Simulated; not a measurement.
The cost of calculations on TiB

TiB has 2 atoms, and is taken here with a charge of +1 and with spin multiplicity 5, which need not be its ground state. A run at the full CI/def2-SVP level (45 basis functions) finished in 9.5 min, on 1 thread of an Arm Neoverse V2.

Neighbour distances: Ti–B 2.10 Å. Single points, run with an electronic-structure code.

Method   Basis                      Energy (hartree)  Correlation energy (hartree)  Wall time  Hardware                                            Notes
PBE      def2-TZVPP (95 functions)  −873.59690        –                             23 s       1 × NVIDIA H100 + 2 threads, AMD EPYC 7R13 (Zen 3)  unrestricted
r²SCAN   def2-TZVPP (95 functions)  −873.81629        –                             23 s       1 × NVIDIA H100 + 2 threads, AMD EPYC 7R13 (Zen 3)  unrestricted
HF       def2-TZVPP (95 functions)  −872.74328        –                             14 s       1 thread, AMD EPYC 7R13 (Zen 3)                     unrestricted
B3LYP    def2-TZVPP (95 functions)  −873.87399        –                             8.0 s      1 × NVIDIA H100 + 2 threads, AMD EPYC 7R13 (Zen 3)  unrestricted
PBE0     def2-TZVPP (95 functions)  −873.62149        –                             10 s       1 × NVIDIA H100 + 2 threads, AMD EPYC 7R13 (Zen 3)  unrestricted
ωB97M-V  def2-TZVPP (95 functions)  −873.78647        –                             22 s       1 × NVIDIA H100 + 2 threads, AMD EPYC 7R13 (Zen 3)  unrestricted
B2PLYP   def2-TZVPP (95 functions)  −873.57429        –                             21 s       1 × NVIDIA H100 + 2 threads, AMD EPYC 7R13 (Zen 3)  10 frozen orbitals; unrestricted
MP2      6-31G* (51 functions)      −872.90127        −0.23444                      7.0 s      1 thread, Arm Neoverse V2                           6 frozen orbitals; unrestricted
RPA@PBE  def2-TZVPP (95 functions)  −872.97595        −0.29506                      34 s       1 × NVIDIA H100 + 2 threads, AMD EPYC 7R13 (Zen 3)  10 frozen orbitals; unrestricted
full CI  def2-SVP (45 functions)    −872.71962        –                             9.5 min    1 thread, Arm Neoverse V2                           10 frozen orbitals; restricted open-shell

No ratio to PBE/def2-TZVPP is drawn for the higher levels, because of different hardware or settings or searches for a lower state. A busy host probably lengthened the run of B3LYP/def2-TZVPP.

The full CI/def2-SVP run was launched with:
    dft run in.yaml --threads 1 --pin off --events-out ev --progress --plain --max-ram 2393MiB

Each time is the wall time of a single run on a host shared with other jobs, which makes it rough. Other jobs may have used the GPU too. The times of the program are those of a development build of December 2026. Unless noted, its times include a search for a lower state from other starts. The results hold for the settings shown, and need not be converged.
